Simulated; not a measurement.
# How long does PBE0 take for B2P?

B2P has 3 atoms, and is taken here as neutral and with spin multiplicity 2. A run at the PBE0-D4/def2-TZVP level (99 basis functions) finished in 1.4 s, on 4 threads of an Arm Neoverse V2.

Neighbour distances: B–P 1.81 Å, B–B 1.51 Å. Single points, run with an electronic-structure code. Settings: def2-TZVP (99 functions); unrestricted. Hardware for each run: 4 threads of an Arm Neoverse V2.

| Method | Energy (hartree) | Wall time | Notes |
| --- | --- | --- | --- |
| PBE-D4 | −390.67021 | 0.75 s | no search from other starts; started from an earlier run |
| r²SCAN-D4 | −390.84338 | 3.2 s | no search from other starts; started from an earlier run |
| PBE0-D4 | −390.69873 | 1.4 s |  |

No ratio to PBE-D4 is drawn for r²SCAN-D4 or PBE0-D4, because of different settings or a start from an earlier run.

The PBE0-D4 run was launched with `dft run in.yaml --threads 4 --pin off --events-out ev --progress --plain --max-ram 3916MiB`.

Times are wall-clock times, each measured once on a shared host, where other jobs can slow it. The times of the program are those of a development build of December 2026. Unless noted, its times include a search for a lower state from other starts. Results belong to these settings; their convergence is not shown here.
